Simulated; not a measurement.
Timings for AlSiNH2: PBE, CCSD(T) and more

AlSiNH2 has 5 atoms, and is taken here as neutral and with spin multiplicity 1. A run at the CCSD(T)/def2-TZVPP level (143 basis functions) needed 9.0 s, on 2 threads of an Arm Neoverse V2.

Neighbour distances: Al–Si 2.59 Å, Si–N 1.73 Å, N–H 1.01 to 1.03 Å. Single points, run with an electronic-structure code. Settings: def2-TZVPP (143 functions). Hardware for each run: 2 threads of an Arm Neoverse V2.

Method     Energy (hartree)  Correlation energy (hartree)  HOMO–LUMO gap (eV)  Wall time  Notes
PBE-D4     −587.51392        –                             –                   1.6 s
r²SCAN-D4  −587.75987        –                             –                   2.3 s
B3LYP-D4   −587.90623        –                             –                   1.6 s
PBE0-D4    −587.55694        –                             2.27                1.5 s
ωB97M-V    −587.80250        –                             –                   5.5 s
CCSD(T)    −586.86301        −0.42614                      –                   9.0 s      11 frozen orbitals

On like hardware and at like settings, r²SCAN-D4 took about 1.5 times as long as PBE-D4, ωB97M-V about 3.6 times and CCSD(T) about 5.8 times.

The CCSD(T) run was launched with:
    dft run in.yaml --threads 2 --pin off --events-out ev --progress --plain --max-ram 4352MiB

Times are wall-clock times, each measured once on a shared host, where other jobs can slow it. The times of the program are those of a development build of December 2026. Unless noted, its times include a search for a lower state from other starts. Results belong to these settings; their convergence is not shown here.
